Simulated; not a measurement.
# What r²SCAN and CCSD(T) cost for CH4FOSi

CH4FOSi (SMILES [O-][SiH2]CF) has 8 atoms, and is taken here with a charge of −1 and with spin multiplicity 1. A run at the CCSD(T)/def2-SVPD level (122 basis functions) finished in 19 s, on 2 threads of an Intel Xeon at 2.5 GHz (Skylake/Cascade Lake).

Neighbour distances include: Si–O 1.61 Å, Si–C 1.96 Å, C–F 1.46 Å, Si–H 1.54 Å. Single points, run with an electronic-structure code. Hardware for each run: 2 threads of an Intel Xeon at 2.5 GHz (Skylake/Cascade Lake).
- MP2 (def2-TZVPPD, 233 functions; 8 frozen orbitals): 8.7 s; energy −504.38016 hartree, correlation energy −0.81364 hartree
- CCSD(T) (def2-SVPD, 122 functions; 8 frozen orbitals): 19 s; energy −503.92569 hartree, correlation energy −0.71612 hartree

No ratio is drawn from the two times, since the runs differ in settings.

Another geometry was used too. Neighbour distances include: Si–O 1.53 Å, Si–C 1.94 Å, C–F 1.40 Å, Si–H 1.49 to 1.51 Å. Single point, run with an electronic-structure code. Settings: def2-SVPD (122 functions); no search from other starts. r²SCAN-D4 took 3.3 s on 2 threads of an Intel Xeon at 2.5 GHz (Skylake/Cascade Lake). Result: energy −504.75208 hartree.

The CCSD(T)/def2-SVPD run was launched with `dft run input.yaml --threads 2 --pin off --max-ram 4350MiB --events-out events.jsonl --progress --plain --runs-dir runs`.

Each time is the wall time of a single run on a shared host, where other jobs can slow it. The times of the program are those of a development build of December 2026. Unless noted, its times include a search for a lower state from other starts. The results hold for the settings shown, and need not be converged.
